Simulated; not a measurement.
# What PBE and PBE0 cost for Li2H2O2

Li2H2O2 has 6 atoms, and is taken here as neutral and with spin multiplicity 3, which need not be its ground state. A run at the PBE0-D4/def2-TZVP level (102 basis functions) took 1.1 s, on 4 threads of an Arm Neoverse V2. Every run below took under ten seconds.

Neighbour distances: Li–O 1.76 Å, Li–Li 2.24 Å, O–H 0.95 Å. Single points, run with an electronic-structure code. Settings: def2-TZVP (102 functions); unrestricted; no search from other starts. Hardware for each run: 4 threads of an Arm Neoverse V2.

| Method | Energy (hartree) | Wall time | Notes |
| --- | --- | --- | --- |
| PBE-D4 | −166.53724 | 0.95 s | started from an earlier run |
| r²SCAN-D4 | −166.64826 | 2.2 s | started from an earlier run |
| PBE0-D4 | −166.52445 | 1.1 s |  |

No ratio to PBE-D4 is drawn for r²SCAN-D4 or PBE0-D4, because of different settings or a start from an earlier run.

The PBE0-D4 run was launched with `dft run in.yaml --threads 4 --pin off --events-out ev --progress --plain --max-ram 3916MiB`.

Times are wall-clock times, each measured once on a shared host, where other jobs can slow it. The program was a development build of December 2026, and later builds may differ in speed. The results hold for the settings shown, and need not be converged.
